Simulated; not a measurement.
# How long does r²SCAN take for Cd3SeS2?

The system is a crystal of composition Cd3SeS2. A run at the r²SCAN level (12 atoms, 6×6×2 k mesh) finished in 3.1 min, on 4 threads of an Arm Neoverse V2. Every run below took under five minutes.

Cell: 12 atoms, space group P6_3mc, edges of 4.257, 4.257 and 20.823 Å, angles of 90°, 90° and 120°, 27.23 Å³ per atom. Single points with forces and stress, computed with an electronic-structure code. Settings: no spin polarisation. Each one ran with 4 threads of an Arm Neoverse V2.
- PBE (plane waves to 420 eV with PAW; 6×6×1 mesh): 5.0 s; gap 0.73 eV, pressure 0.0 GPa, largest force 0.004 eV/Å
- r²SCAN (plane waves to 500 eV with PAW; 6×6×2 mesh; also bands on a path, DOS, populations and fields on a grid): 3.1 min; gap 1.19 eV, pressure −1.4 GPa, largest force 0.023 eV/Å

No cost ratio is given, since the runs differ in settings.

The r²SCAN run was launched with `dft run input.yaml --threads 4 --pin off --max-ram 8192MiB --backend cpu --events-out ev --progress --plain --runs-dir out`.

Each time is the wall time of a single run on a host shared with other jobs, which makes it rough. The times of the program are those of a development build of December 2026. Gaps are read on the k mesh, which can miss the band edges. The results hold for the settings shown, and need not be converged.
